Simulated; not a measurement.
The cost of calculations on C2H6BN

C2H6BN (SMILES BCN=C) has 10 atoms, and is taken here as neutral and with spin multiplicity 1. A run at the CCSD(T)/def2-TZVPP level (208 basis functions) finished in 77 s, on 2 threads of an Arm Neoverse V1. Every run below took under five minutes.

Neighbour distances: C–N 1.26 to 1.44 Å, B–C 1.55 Å, C–H 1.09 to 1.11 Å, B–H 1.19 to 1.20 Å. Single points, computed with an electronic-structure code. Each run used 2 threads of an Arm Neoverse V1.

Method      Basis                       Energy (hartree)  Correlation energy (hartree)  HOMO–LUMO gap (eV)  Dipole (D)  Wall time  Notes
LDA         def2-TZVPP (208 functions)  −157.92497        –                             3.23                –           1.4 s
revPBE-D4   def2-TZVPP (208 functions)  −159.39557        –                             3.51                –           2.1 s
B97M-V      def2-TZVPP (208 functions)  −159.42544        –                             4.27                –           11 s
r²SCAN-D4   def2-TZVPP (208 functions)  −159.32154        –                             4.16                1.56        5.0 s      also forces
HSE06-D4    def2-TZVPP (208 functions)  −159.21474        –                             5.18                –           3.0 s
PBE0-D4     def2-TZVPP (208 functions)  −159.22483        –                             5.97                –           2.8 s
r²SCAN0-D4  def2-TZVPP (208 functions)  −159.30518        –                             6.43                –           4.7 s
PBE-QIDH    def2-TZVPP (208 functions)  −159.19434        –                             –                   –           5.5 s      4 frozen orbitals
MP2         def2-QZVPP (408 functions)  −159.05217        −0.67574                      –                   –           26 s       4 frozen orbitals
RPA@PBE     def2-TZVPP (208 functions)  −159.40303        −1.07379                      –                   –           6.5 s      4 frozen orbitals
CCSD(T)     def2-TZVPP (208 functions)  −159.07004        −0.70113                      –                   –           77 s       4 frozen orbitals

With matching settings and hardware, PBE-QIDH/def2-TZVPP took about 4.1 times as long as LDA/def2-TZVPP, RPA@PBE/def2-TZVPP about 4.8 times and CCSD(T)/def2-TZVPP about 57 times. No ratio to LDA/def2-TZVPP is drawn for r²SCAN-D4/def2-TZVPP or MP2/def2-QZVPP, since the runs differ in settings.

The CCSD(T)/def2-TZVPP run was launched with:
    dft run in.yaml --threads 2 --pin off --events-out ev --progress --plain --max-ram 4352MiB

Times are wall-clock times, each measured once on a host shared with other jobs, which makes it rough. The program was a development build of December 2026, and later builds may differ in speed. Unless noted, its times include a search for a lower state from other starts. The results hold for the settings shown, and need not be converged.
